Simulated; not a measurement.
# Mg3HfB2 at 2 levels of theory: results, times and hardware

The system is a crystal of composition Mg3HfB2. A relaxation of cell and atoms at the r²SCAN level (6 atoms, 6×6×6 k mesh) took 62 s, on 1 thread of an Arm Neoverse V2. Every run below took under five minutes.

Starting cell: 6 atoms, space group P6/mmm, edges of 4.981, 4.981 and 3.159 Å, angles of 90°, 90° and 120°, 11.31 Å³ per atom. Relaxation of cell and atoms, run with an electronic-structure code. Settings: plane waves to 500 eV with PAW; a 6×6×6 k mesh; no spin polarisation. r²SCAN took 62 s on 1 thread of an Arm Neoverse V2. Result: relaxed volume 15.22 Å³/atom, no gap.

Starting cell: 6 atoms, space group P6/mmm, edges of 5.323, 5.323 and 3.655 Å, angles of 90°, 90° and 120°, 14.95 Å³ per atom. Relaxation of cell and atoms, computed with an electronic-structure code. Settings: plane waves to 420 eV with PAW; a 12×12×10 k mesh; no spin polarisation. PBEsol took 63 s on 1 thread of an Arm Neoverse V1. Result: relaxed volume 14.94 Å³/atom, no gap.

The r²SCAN run was launched with `dft run input.yaml --threads 1 --pin off --max-ram 2560MiB --backend cpu --events-out ev --progress --plain --runs-dir out`.

Each time is the wall time of a single run on a shared host, where other jobs can slow it. The program was a development build of December 2026, and later builds may differ in speed. Results belong to these settings; their convergence is not shown here.
